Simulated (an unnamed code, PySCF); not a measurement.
# The cost of calculations on C5H2N2O2

C5H2N2O2 (SMILES N#CC=C(C#N)C(=O)O) has 11 atoms, and is taken here as neutral and with spin multiplicity 1. A run at the CCSD(T)/def2-SVP level (136 basis functions) took 34 s in the unnamed code, on 4 threads of an Arm Neoverse V1.

Neighbour distances include: C–O 1.21 to 1.34 Å, C–N 1.17 Å, C–C 1.36 to 1.50 Å, O–H 0.97 Å. Single points, run with the unnamed code. Each run used 4 threads of an Arm Neoverse V1.
- MP2 (def2-TZVPP, 307 functions; 9 frozen orbitals): 9.3 s; energy −450.86591 hartree, correlation energy −1.59447 hartree
- CCSD(T) (def2-SVP, 136 functions; 9 frozen orbitals): 34 s; energy −450.12234 hartree, correlation energy −1.37651 hartree

No ratio is drawn from the two times, since the runs differ in settings.

Another geometry was used too. Neighbour distances include: C–O 1.20 to 1.33 Å, C–N 1.14 to 1.15 Å, C–C 1.35 to 1.50 Å, O–H 0.97 Å. Single point, run with PySCF 2.14.0 (with in-house routines). Settings: def2-SVP (136 functions); density fitting; continuum solvent, methanol; PBE0. Result: energy −450.80551 hartree, HOMO–LUMO gap 5.47 eV, dipole 2.28 D.

Another geometry was used too. Neighbour distances include: C–O 1.20 to 1.33 Å, C–N 1.15 Å, C–C 1.35 to 1.50 Å, O–H 0.97 Å. Single point, run with the unnamed code. Settings: def2-SVP (136 functions); no search from other starts. r²SCAN-D4 took 1.9 s on 4 threads of an Arm Neoverse V1. Result: energy −451.05488 hartree.

The CCSD(T)/def2-SVP run was launched with `dft run input.yaml --threads 4 --pin off --max-ram 7830MiB --events-out events.jsonl --progress --plain --runs-dir runs`.

Each time is the wall time of a single run on a shared host, where other jobs can slow it. The unnamed code was a development build of December 2026, and later builds may differ in speed. Unless noted, its times include a search for a lower state from other starts. The results hold for the settings shown, and need not be converged.
